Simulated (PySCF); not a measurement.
# Timings for C6H4F4: ωB97X-D and PBE0

C6H4F4 (SMILES FC1=C(C(F)(F)F)C=CC1) has 14 atoms, and is taken here as neutral and with spin multiplicity 1. An NMR calculation at the PBE0/pcSseg-1 level (190 basis functions) needed 19 s in PySCF, on 1 thread of an Intel Xeon 6975P-C (Granite Rapids). Every run below took under a minute.

Neighbour distances: C–F 1.33 to 1.35 Å, C–C 1.34 to 1.49 Å, C–H 1.07 to 1.09 Å. NMR calculations, computed with PySCF 2.14.0 (with in-house routines). Settings: pcSseg-1 (190 functions); density fitting.
- PBE0 (also field gradients): 19 s on 1 thread of an Intel Xeon 6975P-C (Granite Rapids); mean C shielding 64.0 ppm, mean H shielding 26.86 ppm, HOMO–LUMO gap 5.80 eV
- ωB97X-D (also fields on a grid): 40 s on 1 thread of an Intel Xeon Platinum 8375C (Ice Lake); mean C shielding 63.5 ppm, mean H shielding 26.99 ppm, HOMO–LUMO gap 9.42 eV

No ratio is drawn from the two times, since the runs differ in hardware and settings.

Times are wall-clock times, each measured once on a host shared with other jobs, which makes it rough. The results hold for the settings shown, and need not be converged.
